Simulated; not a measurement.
# The cost of calculations on C3H7BCa

C3H7BCa has 12 atoms, and is taken here as neutral and with spin multiplicity 1. A run at the r²SCAN-D4/def2-SVP level (115 basis functions) took 2.8 s, on 2 threads of an Arm Neoverse V1.

Neighbour distances include: Ca–C 2.32 Å, Ca–B 2.35 Å, C–C 1.48 to 1.51 Å, B–C 1.45 Å. Single points, run with an electronic-structure code. Hardware for each run: 2 threads of an Arm Neoverse V1.
- r²SCAN-D4 (def2-SVP, 115 functions; no search from other starts): 2.8 s; energy −820.54518 hartree
- HF (STO-3G, 40 functions): 0.22 s; energy −810.44690 hartree

No ratio is drawn from the two times, since the runs differ in settings.

The r²SCAN-D4/def2-SVP run was launched with `dft run input.yaml --threads 2 --pin off --max-ram 4350MiB --events-out events.jsonl --progress --plain --runs-dir runs`.

Times are wall-clock times, each measured once on a host shared with other jobs, which makes it rough. The times of the program are those of a development build of December 2026. Unless noted, its times include a search for a lower state from other starts. Results belong to these settings; their convergence is not shown here.
